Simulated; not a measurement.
# CH5ClOSi2: results and run times by method

CH5ClOSi2 (SMILES Cl[SiH2][SiH]1CO1) has 10 atoms, and is taken here as neutral and with spin multiplicity 1. A run at the CCSD(T)/def2-TZVPP level (258 basis functions) took 2.1 min, on 4 threads of an Arm Neoverse V2.

Neighbour distances include: Si–Cl 2.06 Å, Si–Si 2.33 Å, Si–O 1.67 Å, Si–C 1.81 Å. Single points, computed with an electronic-structure code. Each one ran with 4 threads of an Arm Neoverse V2.

| Method | Basis | Energy (hartree) | Correlation energy (hartree) | HOMO–LUMO gap (eV) | Dipole (D) | Wall time | Notes |
| --- | --- | --- | --- | --- | --- | --- | --- |
| PBE-D4 | def2-TZVPP (258 functions) | −1155.02039 | – | 4.30 | 0.49 | 2.9 s | also forces |
| r²SCAN-D4 | def2-TZVPP (258 functions) | −1155.49140 | – | 4.73 | 0.50 | 4.7 s | also forces |
| B3LYP-D4 | def2-TZVPP (258 functions) | −1155.70378 | – | 5.93 | 0.60 | 4.9 s | also forces |
| PBE0-D4 | def2-TZVPP (258 functions) | −1155.11563 | – | 6.32 | – | 3.2 s |  |
| ωB97X-V | def2-TZVPP (258 functions) | −1155.43521 | – | 10.68 | – | 7.5 s |  |
| B2PLYP | def2-TZVPP (258 functions) | −1155.17341 | – | – | – | 5.5 s | 17 frozen orbitals |
| MP2 | def2-QZVPP (474 functions) | −1154.04600 | −0.89649 | – | – | 18 s | 17 frozen orbitals |
| CCSD(T) | def2-TZVPP (258 functions) | −1154.03156 | −0.91855 | – | – | 2.1 min | 17 frozen orbitals |

At the same numerical settings on the same kind of machine, r²SCAN-D4/def2-TZVPP took about 1.6 times as long as PBE-D4/def2-TZVPP, and B3LYP-D4/def2-TZVPP about 1.7 times. No ratio to PBE-D4/def2-TZVPP is drawn for the other higher levels, since the runs differ in settings.

The CCSD(T)/def2-TZVPP run was launched with `dft run in.yaml --threads 4 --pin off --events-out ev --progress --plain --max-ram 10444MiB`.

Each time is the wall time of a single run on a shared host, where other jobs can slow it. The program was a development build of December 2026, and later builds may differ in speed. Unless noted, its times include a search for a lower state from other starts. The results hold for the settings shown, and need not be converged.
